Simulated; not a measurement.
# What PBE and HSE06 cost for ThS2

The system is a crystal of composition ThS2. A run at the HSE06 level (3 atoms, 6×6×4 k mesh) needed 68 s, on 2 threads of an Arm Neoverse V2. Every run below took under five minutes.

Cell: 3 atoms, space group P-3m1, edges of 4.238, 4.238 and 7.170 Å, angles of 90°, 90° and 120°, 37.18 Å³ per atom. Single points with forces, stress, populations and fields on a grid, computed with an electronic-structure code. Settings: a 6×6×4 k mesh; no spin polarisation. Each run used 2 threads of an Arm Neoverse V2.
- PBE (plane waves to 420 eV with PAW; also bands on a path, DOS and Bader charges): 15 s; gap 3.08 eV, pressure 0.0 GPa, largest force 0.002 eV/Å
- r²SCAN (plane waves to 500 eV with PAW): 5.2 s; gap 3.50 eV, pressure 0.0 GPa, largest force 0.041 eV/Å
- HSE06 (plane waves to 420 eV with PAW): 68 s; gap 4.06 eV, pressure −0.6 GPa, largest force 0.060 eV/Å

No ratio to PBE is drawn for r²SCAN or HSE06, since the runs differ in settings. The gap is 0.98 eV wider with HSE06 than with PBE.

The HSE06 run was launched with `dft run input.yaml --threads 2 --pin off --max-ram 3072MiB --backend cpu --events-out ev --progress --plain --runs-dir out`.

Times are wall-clock times, each measured once on a host shared with other jobs, which makes it rough. The times of the program are those of a development build of December 2026. Gaps are read on the k mesh, which can miss the band edges. Results belong to these settings; their convergence is not shown here.
